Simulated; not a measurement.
# Timings for B2H2O: r²SCAN and PBE0

B2H2O (SMILES BB=O) has 5 atoms, and is taken here as neutral and with spin multiplicity 3, which need not be its ground state. A run at the PBE0/def2-TZVPD level (132 basis functions) needed 6.0 s, on 2 threads of an Arm Neoverse V1. Every run below took under ten seconds.

Neighbour distances: B–O 1.21 Å, B–B 1.67 Å, B–H 1.19 Å. Single point, run with an electronic-structure code. Settings: def2-TZVPD (132 functions); unrestricted. PBE0 took 6.0 s on 2 threads of an Arm Neoverse V1. Result: energy −125.86245 hartree.

Another geometry was used too. Neighbour distances: B–O 1.19 Å, B–B 1.64 Å, B–H 1.17 Å. Single point, run with an electronic-structure code. Settings: def2-SVP (52 functions); unrestricted; no search from other starts. r²SCAN-D4 took 1.1 s on 2 threads of an Arm Neoverse V1. Result: energy −125.80791 hartree.

The PBE0/def2-TZVPD run was launched with `dft run input.yaml --threads 2 --pin off --max-ram 4350MiB --events-out events.jsonl --progress --plain --runs-dir runs`.

Times are wall-clock times, each measured once on a host shared with other jobs, which makes it rough. The times of the program are those of a development build of December 2026. Unless noted, its times include a search for a lower state from other starts. Results belong to these settings; their convergence is not shown here.
